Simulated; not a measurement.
What HF and CCSD(T) cost for MnF

MnF has 2 atoms, and is taken here as neutral and with spin multiplicity 1. A run at the CCSD(T)/def2-TZVPP level (95 basis functions) needed 15 s, on one NVIDIA H100 GPU and 2 threads of an AMD EPYC 7R13 (Zen 3).

Neighbour distances: Mn–F 1.73 Å. Single points, run with an electronic-structure code. Settings: def2-TZVPP (95 functions).

Method   Energy (hartree)  Correlation energy (hartree)  Wall time  Hardware                                            Notes
HF       −1249.21765       –                             22 s       1 thread, AMD EPYC 7R13 (Zen 3)                     unrestricted
CCSD(T)  −1249.57952       −0.50339                      15 s       1 × NVIDIA H100 + 2 threads, AMD EPYC 7R13 (Zen 3)  10 frozen orbitals

No ratio is drawn from the two times, since the runs differ in hardware and settings. ⟨S²⟩ of the unrestricted determinant reaches 2.93, against 0.00 for a pure spin state. The T1 diagnostic reaches 0.047, so coupled cluster is less dependable here than usual.

Neighbour distances at the start: Mn–F 1.96 Å. Geometry optimisation, run with an electronic-structure code. Settings: def2-TZVP (76 functions). PBE0 took 34 s on 1 thread of an Arm Neoverse V2. Result: energy −1250.42773 hartree, dipole 4.54 D.

The CCSD(T)/def2-TZVPP run was launched with:
    dft run in.yaml --threads 2 --pin off --events-out ev --progress --plain --max-ram 24576MiB --backend cuda --devices 0, --max-vram 18GiB

Each time is the wall time of a single run on a shared host, where other jobs can slow it. Other jobs may have used the GPU too. The times of the program are those of a development build of December 2026. Unless noted, its times include a search for a lower state from other starts. The results hold for the settings shown, and need not be converged.
